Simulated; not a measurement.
# How long does CCSD(T) take for CH5ISn2?

CH5ISn2 has 9 atoms, and is taken here as neutral and with spin multiplicity 1. A run at the CCSD(T)/def2-SVP level (117 basis functions) needed 45 s, on 2 threads of an Arm Neoverse V1. Every run below took under a minute.

Neighbour distances: Sn–I 2.96 to 2.98 Å, Sn–C 2.23 Å, Sn–H 1.80 to 1.99 Å, C–H 1.11 Å. Single points, computed with an electronic-structure code. Settings: core potential. Hardware for each run: 2 threads of an Arm Neoverse V1.
- PBE0 (def2-TZVPD, 253 functions; also forces): 20 s; energy −767.46806 hartree, HOMO–LUMO gap 4.49 eV, dipole 1.35 D
- MP2 (def2-TZVPP, 251 functions; 13 frozen orbitals): 15 s; energy −765.52802 hartree, correlation energy −1.32693 hartree
- CCSD(T) (def2-SVP, 117 functions; 13 frozen orbitals): 45 s; energy −764.67526 hartree, correlation energy −0.54451 hartree

No ratio to PBE0/def2-TZVPD is drawn for MP2/def2-TZVPP or CCSD(T)/def2-SVP, since the runs differ in settings.

The CCSD(T)/def2-SVP run was launched with `dft run input.yaml --threads 2 --pin off --max-ram 4350MiB --events-out events.jsonl --progress --plain --runs-dir runs`.

Times are wall-clock times, each measured once on a host shared with other jobs, which makes it rough. The times of the program are those of a development build of December 2026. Unless noted, its times include a search for a lower state from other starts. The results hold for the settings shown, and need not be converged.
